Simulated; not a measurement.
# CBF2O: results and run times by method

CBF2O (SMILES O=B[C](F)F) has 5 atoms, and is taken here as neutral and with spin multiplicity 2. A run at the r²SCAN-D4/def2-SVP level (70 basis functions) finished in 2.5 s, on 1 thread of an Arm Neoverse V1.

Neighbour distances: C–F 1.33 Å, B–O 1.19 Å, B–C 1.50 Å. Single points, run with an electronic-structure code. Settings: unrestricted. Hardware for each run: 1 thread of an Arm Neoverse V1.

| Method | Basis | Energy (hartree) | Wall time | Notes |
| --- | --- | --- | --- | --- |
| r²SCAN-D4 | def2-SVP (70 functions) | −337.43084 | 2.5 s | no search from other starts |
| HF | STO-3G (25 functions) | −331.70417 | 0.16 s |  |

No ratio is drawn from the two times, since the runs differ in settings.

The r²SCAN-D4/def2-SVP run was launched with `dft run input.yaml --threads 1 --pin off --max-ram 2610MiB --events-out events.jsonl --progress --plain --runs-dir runs`.

Each time is the wall time of a single run on a shared host, where other jobs can slow it. The times of the program are those of a development build of December 2026. Unless noted, its times include a search for a lower state from other starts. Results belong to these settings; their convergence is not shown here.
